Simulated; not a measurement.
# The cost of calculations on C2HOSi

C2HOSi (SMILES C#C[Si-]=O) has 5 atoms, and is taken here with a charge of −1 and with spin multiplicity 1. A run at the CCSD(T)/def2-SVPD level (95 basis functions) needed 6.0 s, on 1 thread of an Arm Neoverse V2.

Neighbour distances: Si–O 1.59 Å, Si–C 1.97 Å, C–C 1.23 Å, C–H 1.07 Å. Single points, run with an electronic-structure code. Each run used 1 thread of an Arm Neoverse V2.

| Method | Basis | Energy (hartree) | Correlation energy (hartree) | HOMO–LUMO gap (eV) | Wall time | Notes |
| --- | --- | --- | --- | --- | --- | --- |
| PBE0 | def2-TZVPD (166 functions) | −441.28070 | – | 4.01 | 4.5 s | also forces |
| MP2 | def2-TZVPPD (179 functions) | −440.80341 | −0.66180 | – | 4.2 s | 8 frozen orbitals |
| CCSD(T) | def2-SVPD (95 functions) | −440.46363 | −0.60295 | – | 6.0 s | 8 frozen orbitals |

No ratio to PBE0/def2-TZVPD is drawn for MP2/def2-TZVPPD or CCSD(T)/def2-SVPD, since the runs differ in settings.

Another geometry was used too. Neighbour distances: Si–O 1.55 Å, Si–C 1.92 Å, C–C 1.22 Å, C–H 1.07 Å. Single point, computed with an electronic-structure code. Settings: def2-SVPD (95 functions); no search from other starts. r²SCAN-D4 took 1.6 s on 1 thread of an Arm Neoverse V2. Result: energy −441.19086 hartree.

The CCSD(T)/def2-SVPD run was launched with `dft run input.yaml --threads 1 --pin off --max-ram 2610MiB --events-out events.jsonl --progress --plain --runs-dir runs`.

Each time is the wall time of a single run on a shared host, where other jobs can slow it. The times of the program are those of a development build of December 2026. Unless noted, its times include a search for a lower state from other starts. Results belong to these settings; their convergence is not shown here.
